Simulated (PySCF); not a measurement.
# The cost of calculations on C7H7FS

C7H7FS (SMILES CSc1ccc(F)cc1) has 16 atoms, and is taken here as neutral and with spin multiplicity 1. An NMR calculation at the PBE0/pcSseg-1 level (195 basis functions) took 53 s in PySCF, on 1 thread of an Intel Xeon Platinum 8488C (Sapphire Rapids). Every run below took under a minute.

Neighbour distances: C–S 1.77 to 1.82 Å, C–F 1.35 Å, C–C 1.38 to 1.39 Å, C–H 1.08 to 1.09 Å. NMR calculations, computed with PySCF 2.14.0 (with in-house routines). Settings: density fitting.

| Method | Basis | Mean C shielding (ppm) | Mean H shielding (ppm) | HOMO–LUMO gap (eV) | Wall time | Hardware | Notes |
| --- | --- | --- | --- | --- | --- | --- | --- |
| LDA | IGLO-II (253 functions) | 63.2 | 26.59 | 3.49 | 31 s | 1 thread, Arm Neoverse V2 |  |
| PBE0 | pcSseg-1 (195 functions) | 68.0 | 26.56 | 5.52 | 53 s | 1 thread, Intel Xeon Platinum 8488C (Sapphire Rapids) | also field gradients |
| mPW1PW91 | pcSseg-1 (195 functions) | 67.0 | 26.61 | 5.54 | 52 s | 1 thread, Intel Xeon Platinum 8488C (Sapphire Rapids) | also field gradients |

No ratio to LDA/IGLO-II is drawn for PBE0/pcSseg-1 or mPW1PW91/pcSseg-1, since the runs differ in hardware and settings.

Each time is the wall time of a single run on a shared host, where other jobs can slow it. The results hold for the settings shown, and need not be converged.
